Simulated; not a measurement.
# How long does r²SCAN take for CH4BeGe?

CH4BeGe (SMILES [BeH][GeH]=[CH2]) has 7 atoms, and is taken here as neutral and with spin multiplicity 1. A run at the r²SCAN-D4/def2-SVP level (75 basis functions) needed 1.2 s, on 2 threads of an Arm Neoverse V1.

Neighbour distances include: Ge–C 1.81 Å, Be–Ge 2.12 Å, Ge–H 1.53 Å, C–H 1.08 Å. Single points, computed with an electronic-structure code. Each run used 2 threads of an Arm Neoverse V1.

| Method | Basis | Energy (hartree) | Wall time | Notes |
| --- | --- | --- | --- | --- |
| r²SCAN-D4 | def2-SVP (75 functions) | −2131.83327 | 1.2 s | no search from other starts |
| HF | STO-3G (32 functions) | −2105.84336 | 0.14 s |  |

No ratio is drawn from the two times, since the runs differ in settings.

The r²SCAN-D4/def2-SVP run was launched with `dft run input.yaml --threads 2 --pin off --max-ram 4350MiB --events-out events.jsonl --progress --plain --runs-dir runs`.

Times are wall-clock times, each measured once on a shared host, where other jobs can slow it. The program was a development build of December 2026, and later builds may differ in speed. Unless noted, its times include a search for a lower state from other starts. The results hold for the settings shown, and need not be converged.
